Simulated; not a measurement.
Timings for C3H2FNSe: r²SCAN, CCSD(T) and more

C3H2FNSe (SMILES Fc1ccn[se]1) has 8 atoms, and is taken here as neutral and with spin multiplicity 1. A run at the CCSD(T)/def2-SVP level (112 basis functions) took 25 s, on 2 threads of an Intel Xeon at 2.7 GHz.

Neighbour distances include: N–Se 1.81 Å, C–Se 1.86 Å, C–F 1.31 Å, C–N 1.31 Å. Single points, run with an electronic-structure code. Each run used 2 threads of an Intel Xeon at 2.7 GHz.

Method   Basis                       Energy (hartree)  Correlation energy (hartree)  Wall time  Notes
MP2      def2-TZVPP (231 functions)  −2669.73896       −1.18613                      12 s       14 frozen orbitals
CCSD(T)  def2-SVP (112 functions)    −2668.94801       −1.01893                      25 s       14 frozen orbitals

No ratio is drawn from the two times, since the runs differ in settings.

Another geometry was used too. Neighbour distances include: N–Se 1.78 Å, C–Se 1.86 Å, C–F 1.33 Å, C–N 1.30 Å. Single point, run with an electronic-structure code. Settings: def2-SVP (112 functions); no search from other starts. r²SCAN-D4 took 2.7 s on 2 threads of an Intel Xeon at 2.7 GHz. Result: energy −2670.98907 hartree.

The CCSD(T)/def2-SVP run was launched with:
    dft run input.yaml --threads 2 --pin off --max-ram 4350MiB --events-out events.jsonl --progress --plain --runs-dir runs

Times are wall-clock times, each measured once on a shared host, where other jobs can slow it. The program was a development build of December 2026, and later builds may differ in speed. Unless noted, its times include a search for a lower state from other starts. Results belong to these settings; their convergence is not shown here.
